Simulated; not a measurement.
# How long does r²SCAN take for LuF3?

The system is a crystal of composition LuF3. A run at the r²SCAN level (8 atoms, 6×6×6 k mesh) took 29 s, on 1 thread of an Arm Neoverse V1. Every run below took under five minutes.

Cell: 8 atoms, space group P6_3/m, edges of 5.865, 5.865 and 3.540 Å, angles of 90°, 90° and 120°, 13.18 Å³ per atom. Single points with forces and stress, run with an electronic-structure code. Settings: a 6×6×6 k mesh; no spin polarisation. Each one ran with 1 thread of an Arm Neoverse V1.

| Method | Basis | Gap (eV) | Pressure (GPa) | Largest force (eV/Å) | Wall time | Notes |
| --- | --- | --- | --- | --- | --- | --- |
| PBE | PAW, 420 eV | 7.70 | 0.0 | 0.001 | 1.9 min | also bands on a path, DOS, Bader charges and populations |
| r²SCAN | PAW, 500 eV | 8.44 | −4.8 | 0.182 | 29 s |  |

No cost ratio is given, since the runs differ in settings.

The r²SCAN run was launched with `dft run input.yaml --threads 1 --pin off --max-ram 2560MiB --backend cpu --events-out ev --progress --plain --runs-dir out`.

Each time is the wall time of a single run on a shared host, where other jobs can slow it. The times of the program are those of a development build of December 2026. Gaps are read on the k mesh, which can miss the band edges. The results hold for the settings shown, and need not be converged.
